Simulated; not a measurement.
# The cost of calculations on AlH4SO

AlH4SO (SMILES [AlH2][O][SH2+]) has 7 atoms, and is taken here with a charge of +1 and with spin multiplicity 1. A run at the CCSD(T)/def2-TZVPP level (171 basis functions) finished in 16 s, on 2 threads of an Arm Neoverse V2. Every run below took under a minute.

Neighbour distances: S–O 1.54 Å, Al–O 1.81 Å, S–H 1.36 Å, Al–H 1.56 Å. Single points, computed with an electronic-structure code. Settings: def2-TZVPP (171 functions). Each run used 2 threads of an Arm Neoverse V2.
- PBE-D4: 1.3 s; energy −717.63050 hartree
- r²SCAN-D4: 2.8 s; energy −717.92770 hartree
- B3LYP-D4: 2.0 s; energy −718.07238 hartree
- PBE0-D4: 1.8 s; energy −717.68545 hartree, HOMO–LUMO gap 6.60 eV
- ωB97M-V: 5.5 s; energy −717.95107 hartree
- CCSD(T) (11 frozen orbitals): 16 s; energy −716.98220 hartree, correlation energy −0.54222 hartree

On like hardware and at like settings, r²SCAN-D4 took about 2.1 times as long as PBE-D4, ωB97M-V about 4.2 times and CCSD(T) about 12 times.

The CCSD(T) run was launched with `dft run in.yaml --threads 2 --pin off --events-out ev --progress --plain --max-ram 4352MiB`.

Times are wall-clock times, each measured once on a host shared with other jobs, which makes it rough. The program was a development build of December 2026, and later builds may differ in speed. Unless noted, its times include a search for a lower state from other starts. Results belong to these settings; their convergence is not shown here.
